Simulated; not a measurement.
# Timings for SrCaTi2O6: PBEsol and HSE06

The system is a periodic cell of composition SrCaTi2O6. A run at the HSE06 level (40 atoms, 1×1×1 shifted k mesh) needed 45 s, on one NVIDIA H100 GPU and 2 threads of an AMD EPYC 7R13 (Zen 3).

Cell: 40 atoms, edges of 7.702 Å, angles of 90°, 11.42 Å³ per atom. Single point with forces, populations and analysis of states, computed with an electronic-structure code. Settings: plane waves to 420 eV with PAW; a 1×1×1 shifted k mesh; no spin polarisation; symmetry off. HSE06 took 45 s on one NVIDIA H100 GPU and 2 threads of an AMD EPYC 7R13 (Zen 3). Result: gap 4.56 eV, largest force 0.136 eV/Å.

Starting cell: 40 atoms, space group P1, edges of 7.733 Å, angles of 90°, 11.56 Å³ per atom. Relaxation of the atoms and part of the cell, run with an electronic-structure code. Further output: populations and fields on a grid. Settings: plane waves to 420 eV with PAW; a 1×1×1 shifted k mesh; no spin polarisation; symmetry off. PBEsol took 74 s on one NVIDIA H100 GPU and 2 threads of an AMD EPYC 7R13 (Zen 3). Result: relaxed volume 11.42 Å³/atom, gap 2.96 eV.

The HSE06 run was launched with `dft run in.yaml --threads 2 --pin off --max-ram 30400MiB --runs-dir r --events-out ev --progress --plain --backend cuda --devices 0, --max-vram 18GiB`.

Times are wall-clock times, each measured once on a shared host, where other jobs can slow it. Other jobs may have used the GPU too. The times of the program are those of a development build of December 2026. Gaps are read on the k mesh, which can miss the band edges. The 1×1×1 mesh is coarse, and a denser one would cost more. The results hold for the settings shown, and need not be converged.
